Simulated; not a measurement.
# InH5O3: results and run times by method

InH5O3 has 9 atoms, and is taken here as neutral and with spin multiplicity 1. A geometry optimisation at the B3LYP-D4/def2-SVP level (93 basis functions) took 42 s, on 2 threads of an Arm Neoverse V1.

Neighbour distances at the start: In–O 2.01 Å, In–H 1.76 Å, O–H 0.97 to 0.99 Å. No bond of normal length joins InH3O2 and H2O, which come within 1.87 Å. Geometry optimisation, computed with an electronic-structure code. Settings: def2-SVP (93 functions); core potential. B3LYP-D4 took 42 s on 2 threads of an Arm Neoverse V1. Result: energy −418.73519 hartree, dipole 2.34 D.

Neighbour distances at the start: In–O 2.02 to 2.03 Å, In–H 1.76 Å, O–H 0.98 to 0.99 Å. No bond of normal length joins InH3O2 and H2O, which come within 1.87 Å. Geometry optimisation, computed with an electronic-structure code. Settings: def2-SVP (93 functions); core potential. PBE took 22 s on 2 threads of an Arm Neoverse V1. Result: energy −418.41921 hartree, dipole 2.10 D.

The B3LYP-D4 run was launched with `dft run input.yaml --threads 2 --pin off --max-ram 3072MiB --backend cpu --events-out ev --progress --plain --runs-dir out`.

Each time is the wall time of a single run on a shared host, where other jobs can slow it. The program was a development build of December 2026, and later builds may differ in speed. Unless noted, its times include a search for a lower state from other starts. Results belong to these settings; their convergence is not shown here.
